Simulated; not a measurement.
The cost of calculations on Si2SeCl6

Si2SeCl6 has 9 atoms, and is taken here as neutral and with spin multiplicity 3, which need not be its ground state. A run at the PBE0-D4/def2-SVP level (176 basis functions) needed 11 s, on 4 threads of an Arm Neoverse V2. Every run below took under a minute.

Neighbour distances: Si–Se 2.27 Å, Si–Cl 2.05 Å. Single points, computed with an electronic-structure code. Settings: def2-SVP (176 functions); unrestricted; no search from other starts. Each run used 4 threads of an Arm Neoverse V2.

Method     Energy (hartree)  Wall time  Notes
PBE-D4     −5738.83479       6.0 s      started from an earlier run
r²SCAN-D4  −5740.38175       14 s       started from an earlier run
PBE0-D4    −5739.18290       11 s

No ratio to PBE-D4 is drawn for r²SCAN-D4 or PBE0-D4, because of different settings or a start from an earlier run.

The PBE0-D4 run was launched with:
    dft run in.yaml --threads 4 --pin off --events-out ev --progress --plain --max-ram 4787MiB

Each time is the wall time of a single run on a shared host, where other jobs can slow it. The times of the program are those of a development build of December 2026. The results hold for the settings shown, and need not be converged.
